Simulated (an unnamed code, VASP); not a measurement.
# GaN at 3 levels of theory: results, times and hardware

The system is a crystal of composition GaN. A run at the HSE06 level (2 atoms, 6×6×6 k mesh) needed 51 min in VASP, with 1 MPI rank on an Intel Xeon Platinum 8259CL (Cascade Lake).

Cell: 2 atoms, space group Pm-3m, edges of 2.696 Å, angles of 90°, 9.79 Å³ per atom. Single points, run with VASP 6.6.1. Settings: plane waves to 520 eV with PAW (Ga_d, N); no spin polarisation. Each one ran with 1 MPI rank on an Intel Xeon Platinum 8259CL (Cascade Lake).

| Method | k mesh | Gap (eV) | Pressure (GPa) | Wall time | Notes |
| --- | --- | --- | --- | --- | --- |
| PBE | 10×10×10 | none | 9.1 | 20 s |  |
| r²SCAN | 6×6×6 | none | 1.0 | 48 s | also fields on a grid |
| HSE06 | 6×6×6 | none | −1.6 | 51 min | also fields on a grid |

No ratio to PBE is drawn for r²SCAN or HSE06, since the runs differ in settings. The times of r²SCAN and HSE06 include a first step with PBE, which took 12 s and 16 s.

Starting cell: 2 atoms, space group P4/mmm, edges of 2.614, 2.614 and 3.426 Å, angles of 90°, 11.71 Å³ per atom. Relaxations of cell and atoms, computed with the unnamed code. Settings: a 6×6×6 k mesh.

| Method | Basis | Relaxed volume (Å³/atom) | Gap (eV) | Hardware | Notes |
| --- | --- | --- | --- | --- | --- |
| PBE | PAW, 420 eV | 10.31 | none | 1 thread, Intel Xeon 6975P-C (Granite Rapids) | no spin polarisation |
| r²SCAN | PAW, 500 eV | 9.83 | none | 1 thread, Arm Neoverse V2 | spin-polarised; also populations |

Each step of the HSE06 run was launched with `mpirun -np 1 vasp_std > vasp.out`.

Each time is the wall time of a single run on a shared host, where other jobs can slow it. The unnamed code was a development build of December 2026. Some runs may not have reached the lowest state. The results hold for the settings shown, and need not be converged.
